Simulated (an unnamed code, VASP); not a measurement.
# FeO at 5 levels of theory: results, times and hardware

The system is a crystal of composition FeO. A run at the HSE06 level (2 atoms, 5×5×5 k mesh) finished in 29 min in VASP, with 1 MPI rank on an Intel Xeon.

Starting cell: 2 atoms, space group P-6m2, edges of 2.903, 2.903 and 2.833 Å, angles of 90°, 90° and 120°, 10.34 Å³ per atom. Relaxations of cell and atoms, run with the unnamed code. Settings: plane waves to 420 eV with PAW; spin-polarised.

| Method | k mesh | Relaxed volume (Å³/atom) | Gap (eV) | Net moment (μB) | Hardware | Notes |
| --- | --- | --- | --- | --- | --- | --- |
| BLYP-D4 | 10×10×9 | 9.79 | none | 3.99 | 2 threads, Intel Xeon at 2.5 GHz (Skylake/Cascade Lake) | also fields on a grid |
| PBEsol0 | 5×5×5 | 9.10 | none | 4.00 | 1 × NVIDIA H100 + 2 threads, AMD EPYC 7R13 (Zen 3) |  |

The cell is the same as at the start above. Single points with forces, stress and populations, run with VASP 6.6.1. Settings: plane waves to 520 eV with PAW (Fe, O); spin-polarised.

| Method | k mesh | Gap (eV) | Pressure (GPa) | Net moment (μB) | Wall time | Hardware | Notes |
| --- | --- | --- | --- | --- | --- | --- | --- |
| PBE | 10×10×9 | none | −10.4 | 4.00 | 18 s | 1 MPI rank, Intel Xeon 6975P-C (Granite Rapids) | also fields on a grid |
| HF | 5×5×5 | 11.04 | 8.4 | 4.00 | 45 min | 1 MPI rank, Intel Xeon |  |
| HSE06 | 5×5×5 | 0.40 | −15.6 | 4.00 | 29 min | 1 MPI rank, Intel Xeon |  |

No ratio to PBE is drawn for HSE06, since the runs differ in hardware and settings. The times of HF and HSE06 include a first step with PBE, which took 7.2 s and 9.1 s.

Each step of the HSE06 run was launched with `mpirun -np 1 vasp_std > vasp.out`.

Times are wall-clock times, each measured once on a shared host, where other jobs can slow it. Gaps are read on the k mesh, which can miss the band edges. The 5×5×5 mesh is coarse, and a denser one would cost more. Some runs may not have reached the lowest state. Results belong to these settings; their convergence is not shown here.
